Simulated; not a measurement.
# How long does r²SCAN take for SnSiHClF?

SnSiHClF has 5 atoms, and is taken here with a charge of −1 and with spin multiplicity 1. A run at the r²SCAN-D4/def2-SVPD level (114 basis functions) finished in 1.1 s, on 2 threads of an Intel Xeon 6975P-C (Granite Rapids).

Neighbour distances: Sn–Si 2.62 Å, Sn–F 2.19 Å, Si–Cl 2.25 Å. No bond of normal length joins SnSiClF and H, which come within 2.19 Å. Single points, run with an electronic-structure code. Hardware for each run: 2 threads of an Intel Xeon 6975P-C (Granite Rapids).

| Method | Basis | Energy (hartree) | HOMO–LUMO gap (eV) | Wall time | Notes |
| --- | --- | --- | --- | --- | --- |
| r²SCAN-D4 | def2-SVPD (114 functions) | −1064.20157 | 1.02 | 1.1 s | no search from other starts; core potential |
| HF | STO-3G (51 functions) | −6801.89636 | – | 0.34 s |  |

No ratio is drawn from the two times, since the runs differ in settings.

The r²SCAN-D4/def2-SVPD run was launched with `dft run input.yaml --threads 2 --pin off --max-ram 4350MiB --events-out events.jsonl --progress --plain --runs-dir runs`.

Times are wall-clock times, each measured once on a host shared with other jobs, which makes it rough. The times of the program are those of a development build of December 2026. Unless noted, its times include a search for a lower state from other starts. The results hold for the settings shown, and need not be converged.
